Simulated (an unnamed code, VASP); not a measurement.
CaSnCl6 at 2 levels of theory: results, times and hardware

The system is a crystal of composition CaSnCl6. A relaxation of cell and atoms at the r²SCAN+rVV10 level (8 atoms, 4×4×2 k mesh) needed 6.1 min in the unnamed code, on 4 threads of an Intel Xeon at 2.5 GHz (Skylake/Cascade Lake).

Starting cell: 8 atoms, space group Amm2, edges of 5.422, 5.422 and 9.847 Å, angles of 90°, 90° and 88.8°, 36.17 Å³ per atom. Relaxation of cell and atoms, run with the unnamed code. Settings: plane waves to 500 eV with PAW; a 4×4×2 k mesh; no spin polarisation. r²SCAN+rVV10 took 6.1 min on 4 threads of an Intel Xeon at 2.5 GHz (Skylake/Cascade Lake). Result: relaxed volume 36.42 Å³/atom, gap 0.94 eV.

The cell is the same as at the start above. Single point with forces, stress and fields on a grid, computed with VASP 6.6.1. Settings: plane waves to 520 eV with PAW (Ca_sv, Cl, Sn_d); a 4×4×2 k mesh; no spin polarisation; PBEsol with 1 MPI rank on an AMD EPYC 7R13 (Zen 3). Result: gap 0.56 eV, pressure −0.1 GPa, largest force 0.033 eV/Å.

The r²SCAN+rVV10 run was launched with:
    dft run input.yaml --threads 4 --pin off --max-ram 4608MiB --backend cpu --events-out ev --progress --plain --runs-dir out

Times are wall-clock times, each measured once on a shared host, where other jobs can slow it. The unnamed code was a development build of December 2026, and later builds may differ in speed. Gaps are read on the k mesh, which can miss the band edges. The results hold for the settings shown, and need not be converged.
